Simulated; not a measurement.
# Timings for Mo16AlC3H9S32: PBE, HSE06 and more

The system is a slab of composition Mo16AlC3H9S32. A run at the HSE06-D3(BJ) level (61 atoms, 1×1×1 k mesh) took 64 s, on 8 threads of an Intel Xeon 6975P-C (Granite Rapids). Every run below took under five minutes.

Cell: 61 atoms, edges of 12.640, 12.640 and 18.630 Å, angles of 90°, 90° and 120°. Single points, computed with an electronic-structure code. Settings: a 1×1×1 k mesh; no spin polarisation.
- PBE (plane waves to 420 eV with PAW; also forces): 5.2 s on 8 threads of an Intel Xeon 6975P-C (Granite Rapids); gap 2.18 eV, largest force 0.118 eV/Å
- RPBE (plane waves to 420 eV with PAW; also forces): 5.7 s on 8 threads of an Intel Xeon 6975P-C (Granite Rapids); gap 2.19 eV, largest force 0.284 eV/Å
- r²SCAN (plane waves to 500 eV with PAW; also forces): 29 s on 8 threads of an Intel Xeon 6975P-C (Granite Rapids); gap 2.31 eV, largest force 0.253 eV/Å
- HSE06-D3(BJ) (plane waves to 420 eV with PAW): 64 s on 8 threads of an Intel Xeon 6975P-C (Granite Rapids); gap 2.80 eV
- HSE06-D3(BJ) (plane waves to 420 eV with PAW): 11 s on one NVIDIA H100 GPU and 4 threads of an AMD EPYC 7R13 (Zen 3); gap 2.80 eV

No ratio to PBE is drawn for r²SCAN, HSE06-D3(BJ) (CPU) or HSE06-D3(BJ) (GPU), since the runs differ in hardware or settings. From PBE to HSE06-D3(BJ) (CPU) the gap goes from 2.18 to 2.80 eV.

The HSE06-D3(BJ) (CPU) run was launched with `dft run input.yaml --threads 8 --pin off --max-ram 15360MiB --backend cpu --events-out ev --progress --plain --runs-dir out`.

Each time is the wall time of a single run on a host shared with other jobs, which makes it rough. Other jobs may have used the GPU too. The times of the program are those of a development build of December 2026. Gaps lie between the cell's highest filled and lowest empty level on the k mesh. The results hold for the settings shown, and need not be converged.
